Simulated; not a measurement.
What PBE and r²SCAN cost for TiSe

The system is a crystal of composition TiSe. A relaxation of cell and atoms at the r²SCAN level (8 atoms, 5×8×5 k mesh) finished in 58 s, on 2 threads of an AMD EPYC 9R45 (Zen 5). Every run below took under five minutes.

Starting cell: 8 atoms, space group Pnma, edges of 6.462, 3.494 and 6.222 Å, angles of 90°, 17.56 Å³ per atom. Relaxations of cell and atoms, run with an electronic-structure code. Settings: a 5×8×5 k mesh; no spin polarisation.

Method  Basis                         Relaxed volume (Å³/atom)  Gap (eV)  Wall time  Hardware
PBE     PAW (an earlier set), 420 eV  17.63                     none      2.0 min    2 threads, Arm Neoverse V1
PBEsol  PAW (an earlier set), 420 eV  16.84                     none      2.0 min    2 threads, Arm Neoverse V1
r²SCAN  PAW (an earlier set), 500 eV  17.54                     none      58 s       2 threads, AMD EPYC 9R45 (Zen 5)

No ratio to PBE is drawn for r²SCAN, since the runs differ in hardware and settings.

The r²SCAN run was launched with:
    dft run input.yaml --threads 2 --pin off --max-ram 5632MiB --backend cpu --events-out ev --progress --plain --runs-dir out

Each time is the wall time of a single run on a host shared with other jobs, which makes it rough. The times of the program are those of a development build of December 2026. The results hold for the settings shown, and need not be converged.
